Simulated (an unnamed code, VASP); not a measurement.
# Timings for MoPtGe4: r²SCAN

The system is a crystal of composition MoPtGe4. A run at the r²SCAN level (6 atoms, 10×10×10 k mesh) needed 61 s in the unnamed code, on 1 thread of an Intel Xeon at 2.7 GHz.

Starting cell: 6 atoms, space group I4/mmm, edges of 6.450 Å, angles of 140.8°, 140.8° and 56.7°, 17.75 Å³ per atom. Relaxation of cell and atoms, run with VASP 6.6.1. Settings: plane waves to 500 eV with PAW (Ge_d, Mo_sv, Pt); a 6×6×6 k mesh; no spin polarisation; PBE. Result: relaxed volume 17.85 Å³/atom, no gap.

Another cell: 6 atoms, space group I4/mmm, edges of 6.468 Å, angles of 140.9°, 140.9° and 56.6°, 17.83 Å³ per atom. Single point with forces and stress, run with the unnamed code. Settings: plane waves to 500 eV with PAW; a 10×10×10 k mesh; no spin polarisation. r²SCAN took 61 s on 1 thread of an Intel Xeon at 2.7 GHz. Result: no gap, pressure −3.5 GPa, largest force 0.074 eV/Å.

The r²SCAN run was launched with `dft run input.yaml --threads 1 --pin off --max-ram 2560MiB --backend cpu --events-out ev --progress --plain --runs-dir out`.

Times are wall-clock times, each measured once on a shared host, where other jobs can slow it. The times of the unnamed code are those of a development build of December 2026. Results belong to these settings; their convergence is not shown here.
